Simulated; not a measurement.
Si6Te: results and run times by method

Si6Te has 7 atoms, and is taken here with a charge of +1 and with spin multiplicity 2. A run at the CCSD(T)/def2-SVP level (134 basis functions) took 63 s, on 4 threads of an Arm Neoverse V1, building on an earlier run.

Neighbour distances: Si–Te 2.60 to 2.66 Å, Si–Si 2.39 to 2.74 Å. Single points, computed with an electronic-structure code. Settings: unrestricted; no search from other starts; core potential; started from an earlier run. Each one ran with 4 threads of an Arm Neoverse V1.

Method      Basis                      Energy (hartree)  Correlation energy (hartree)  Wall time  Notes
PBE-D4      def2-TZVP (272 functions)  −2003.93496       –                             31 s       also forces
r²SCAN-D4   def2-TZVP (272 functions)  −2004.71924       –                             80 s
HSE06-D4    def2-TZVP (272 functions)  −2004.03790       –                             40 s
PBE0-D4     def2-TZVP (272 functions)  −2004.07598       –                             2.5 min
r²SCANh-D4  def2-TZVP (272 functions)  −2004.69247       –                             2.8 min
CCSD(T)     def2-SVP (134 functions)   −2000.41201       −0.74670                      63 s       34 frozen orbitals

No ratio to PBE-D4/def2-TZVP is drawn for the higher levels, since the runs differ in settings. ⟨S²⟩ of the unrestricted determinant reaches 1.37, against 0.75 for a pure spin state. The T1 diagnostic reaches 0.047, so coupled cluster is less dependable here than usual.

The CCSD(T)/def2-SVP run was launched with:
    dft run in.yaml --threads 4 --pin off --events-out ev --progress --plain --max-ram 4787MiB

Each time is the wall time of a single run on a shared host, where other jobs can slow it. The program was a development build of December 2026, and later builds may differ in speed. The results hold for the settings shown, and need not be converged.
